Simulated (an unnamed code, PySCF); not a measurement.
# C3H6Cl: results and run times by method

C3H6Cl has 10 atoms, and is taken here with a charge of +1 and with spin multiplicity 1. A run at the PBE0/def2-TZVPD level (211 basis functions) finished in 3.6 s in the unnamed code, on 2 threads of an Arm Neoverse V2.

Neighbour distances: C–Cl 1.75 Å, C–C 1.49 Å, C–H 1.10 to 1.11 Å. Single point, run with the unnamed code. Settings: def2-TZVPD (211 functions). PBE0 took 3.6 s on 2 threads of an Arm Neoverse V2. Result: energy −577.55978 hartree.

Another geometry was used too. Neighbour distances: C–Cl 1.65 Å, C–C 1.46 Å, C–H 1.10 to 1.11 Å. Single point, run with PySCF 2.14.0 (with in-house routines). Settings: def2-TZVP (166 functions); density fitting; ωB97X-D3(BJ). Result: energy −577.94645 hartree, HOMO–LUMO gap 10.89 eV.

The PBE0/def2-TZVPD run was launched with `dft run input.yaml --threads 2 --pin off --max-ram 4350MiB --events-out events.jsonl --progress --plain --runs-dir runs`.

Times are wall-clock times, each measured once on a host shared with other jobs, which makes it rough. The times of the unnamed code are those of a development build of December 2026. Unless noted, its times include a search for a lower state from other starts. The results hold for the settings shown, and need not be converged.
